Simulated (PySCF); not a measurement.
# Timings for C5H5I2Pr: BLYP and B3LYP

C5H5I2Pr has 13 atoms, and is taken here as neutral and with spin multiplicity 1. A run at the B3LYP level (180 basis functions) needed 43 s in PySCF, on 4 threads of an Intel Xeon at 2.5 GHz (Skylake/Cascade Lake), building on an earlier run.

Neighbour distances: Pr–I 2.98 Å, Pr–C 2.72 to 2.73 Å, C–C 1.41 to 1.42 Å, C–H 1.09 Å. Single points with forces, run with PySCF 2.14.0. Settings: Pr lcecp-1-SVP with ECP48, C def2-SVP, H def2-SVP, I def2-SVP with ECP28 (180 functions); density fitting; 2 f electrons in the core, outside the multiplicity; started from an earlier run. Each run used 4 threads of an Intel Xeon at 2.5 GHz (Skylake/Cascade Lake).
- BLYP: 42 s; energy −821.61905 hartree, HOMO–LUMO gap 2.64 eV, dipole 3.47 D
- B3LYP: 43 s; energy −822.06994 hartree, HOMO–LUMO gap 4.03 eV, dipole 3.68 D

No ratio is drawn from the two times, because of a start from an earlier run.

The B3LYP run was launched with `OMP_NUM_THREADS=4 python run.py`.

Times are wall-clock times, each measured once on a shared host, where other jobs can slow it. The results hold for the settings shown, and need not be converged.
